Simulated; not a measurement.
# How long does PBE0 take for LaB6?

LaB6 has 7 atoms, and is taken here as neutral and with spin multiplicity 2. A run at the PBE0-D4/def2-TZVP level (226 basis functions) took 17 s, on 4 threads of an Intel Xeon at 2.5 GHz. Every run below took under a minute.

Neighbour distances: La–B 2.32 to 2.66 Å, B–B 1.52 to 1.92 Å. Single points, run with an electronic-structure code. Settings: def2-TZVP (226 functions); unrestricted; no search from other starts; core potential. Each one ran with 4 threads of an Intel Xeon at 2.5 GHz.

| Method | Energy (hartree) | Wall time | Notes |
| --- | --- | --- | --- |
| PBE-D4 | −180.28284 | 8.5 s | started from an earlier run |
| r²SCAN-D4 | −180.40296 | 16 s | started from an earlier run |
| PBE0-D4 | −180.26949 | 17 s |  |

No ratio to PBE-D4 is drawn for r²SCAN-D4 or PBE0-D4, because of different settings or a start from an earlier run.

The PBE0-D4 run was launched with `dft run in.yaml --threads 4 --pin off --events-out ev --progress --plain --max-ram 4787MiB`.

Each time is the wall time of a single run on a shared host, where other jobs can slow it. The times of the program are those of a development build of December 2026. Results belong to these settings; their convergence is not shown here.
